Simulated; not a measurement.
The cost of calculations on C5H7NOS

C5H7NOS (SMILES CCc1sncc1O) has 15 atoms, and is taken here as neutral and with spin multiplicity 1. A run at the CCSD(T)/def2-SVP level (151 basis functions) took 45 s, on 4 threads of an Arm Neoverse V1. Every run below took under a minute.

Neighbour distances include: N–S 1.67 Å, C–S 1.73 Å, C–O 1.36 Å, C–N 1.32 Å. Single points, computed with an electronic-structure code. Each one ran with 4 threads of an Arm Neoverse V1.

Method   Basis                       Energy (hartree)  Correlation energy (hartree)  Wall time  Notes
MP2      def2-TZVPP (357 functions)  −721.80005        −1.43618                      13 s       12 frozen orbitals
CCSD(T)  def2-SVP (151 functions)    −721.10590        −1.25660                      45 s       12 frozen orbitals

No ratio is drawn from the two times, since the runs differ in settings.

Another geometry was used too. Neighbour distances include: N–S 1.63 Å, C–S 1.73 Å, C–O 1.36 Å, C–N 1.30 Å. Single point, run with an electronic-structure code. Settings: def2-SVP (151 functions); no search from other starts. r²SCAN-D4 took 2.1 s on 4 threads of an Arm Neoverse V1. Result: energy −722.32232 hartree.

The CCSD(T)/def2-SVP run was launched with:
    dft run input.yaml --threads 4 --pin off --max-ram 7830MiB --events-out events.jsonl --progress --plain --runs-dir runs

Each time is the wall time of a single run on a shared host, where other jobs can slow it. The times of the program are those of a development build of December 2026. Unless noted, its times include a search for a lower state from other starts. Results belong to these settings; their convergence is not shown here.
